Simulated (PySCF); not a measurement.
# What B97-2 and B3LYP cost for C6H11NOSi

C6H11NOSi (SMILES CC(C)c1coc([SiH3])n1) has 20 atoms, and is taken here as neutral and with spin multiplicity 1. A run at the B3LYP/def2-SVP level (185 basis functions) needed 15 s in PySCF, on 1 thread of an Arm Neoverse V2. Every run below took under a minute.

Neighbour distances include: Si–C 1.87 Å, C–O 1.35 Å, C–N 1.30 to 1.37 Å, C–C 1.36 to 1.53 Å. NMR calculation with field gradients, run with PySCF 2.14.0 (with in-house routines). Settings: pcSseg-1 (215 functions); density fitting; continuum solvent, acetone. B97-2 took 39 s on 1 thread of an Arm Neoverse V2. Result: mean C shielding 95.2 ppm, mean H shielding 28.87 ppm, HOMO–LUMO gap 6.10 eV.

The geometry is the same as above. Single point, computed with PySCF 2.14.0 (with in-house routines). Settings: def2-SVP (185 functions); density fitting; continuum solvent, acetone. B3LYP took 15 s on 1 thread of an Arm Neoverse V2. Result: energy −654.37715 hartree, HOMO–LUMO gap 6.02 eV, dipole 1.72 D.

Times are wall-clock times, each measured once on a host shared with other jobs, which makes it rough. Results belong to these settings; their convergence is not shown here.
